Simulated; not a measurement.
# The cost of calculations on Y2Hf2F

The system is a crystal of composition Y2Hf2F. A run at the r²SCAN level (5 atoms, 12×12×4 k mesh) finished in 83 s, on 1 thread of an Intel Xeon Platinum 8259CL (Cascade Lake). Every run below took under five minutes.

Cell: 5 atoms, space group P3m1, edges of 3.376, 3.376 and 11.656 Å, angles of 90°, 90° and 120°, 23.01 Å³ per atom. Single points with forces and stress, run with an electronic-structure code. Settings: a 12×12×4 k mesh; no spin polarisation. Each run used 1 thread of an Intel Xeon Platinum 8259CL (Cascade Lake).
- PBE (plane waves to 420 eV with PAW; also bands on a path, DOS, Bader charges and populations): 2.6 min; no gap, pressure 0.0 GPa, largest force 0.004 eV/Å
- r²SCAN (plane waves to 500 eV with PAW): 83 s; no gap, pressure −0.7 GPa, largest force 0.109 eV/Å

No cost ratio is given, since the runs differ in settings.

The r²SCAN run was launched with `dft run input.yaml --threads 1 --pin off --max-ram 2560MiB --backend cpu --events-out ev --progress --plain --runs-dir out`.

Each time is the wall time of a single run on a shared host, where other jobs can slow it. The program was a development build of December 2026, and later builds may differ in speed. Results belong to these settings; their convergence is not shown here.
